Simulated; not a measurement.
# Timings for CH7BFNSi: PBE, CCSD(T) and more

CH7BFNSi (SMILES NB([SiH3])CF) has 12 atoms, and is taken here as neutral and with spin multiplicity 1. A run at the CCSD(T)/def2-TZVPP level (264 basis functions) finished in 2.8 min, on 4 threads of an Arm Neoverse V2. Every run below took under five minutes.

Neighbour distances include: B–Si 2.02 Å, C–F 1.40 Å, B–N 1.38 Å, B–C 1.58 Å. Single points, run with an electronic-structure code. Each one ran with 4 threads of an Arm Neoverse V2.

| Method | Basis | Energy (hartree) | Correlation energy (hartree) | HOMO–LUMO gap (eV) | Dipole (D) | Wall time | Notes |
| --- | --- | --- | --- | --- | --- | --- | --- |
| PBE-D4 | def2-TZVPP (264 functions) | −510.98065 | – | 5.32 | 1.26 | 2.2 s | also forces |
| r²SCAN-D4 | def2-TZVPP (264 functions) | −511.24696 | – | 5.85 | 1.22 | 4.4 s | also forces |
| PBE0-D4 | def2-TZVPP (264 functions) | −511.02650 | – | 7.57 | – | 2.7 s |  |
| ωB97M-V | def2-TZVPP (264 functions) | −511.27699 | – | 11.71 | 1.21 | 10 s | also forces |
| ωB97X-V | def2-TZVPP (264 functions) | −511.27556 | – | 12.12 | – | 7.0 s |  |
| B2PLYP | def2-TZVPP (264 functions) | −511.10371 | – | – | – | 4.7 s | 9 frozen orbitals |
| MP2 | def2-QZVPP (508 functions) | −510.52912 | −0.92651 | – | – | 21 s | 9 frozen orbitals |
| CCSD(T) | def2-TZVPP (264 functions) | −510.52585 | −0.94217 | – | – | 2.8 min | 9 frozen orbitals |

With matching settings and hardware, r²SCAN-D4/def2-TZVPP took about 2.0 times as long as PBE-D4/def2-TZVPP, and ωB97M-V/def2-TZVPP about 4.5 times. No ratio to PBE-D4/def2-TZVPP is drawn for the other higher levels, since the runs differ in settings.

The CCSD(T)/def2-TZVPP run was launched with `dft run in.yaml --threads 4 --pin off --events-out ev --progress --plain --max-ram 10444MiB`.

Times are wall-clock times, each measured once on a host shared with other jobs, which makes it rough. The times of the program are those of a development build of December 2026. Unless noted, its times include a search for a lower state from other starts. The results hold for the settings shown, and need not be converged.
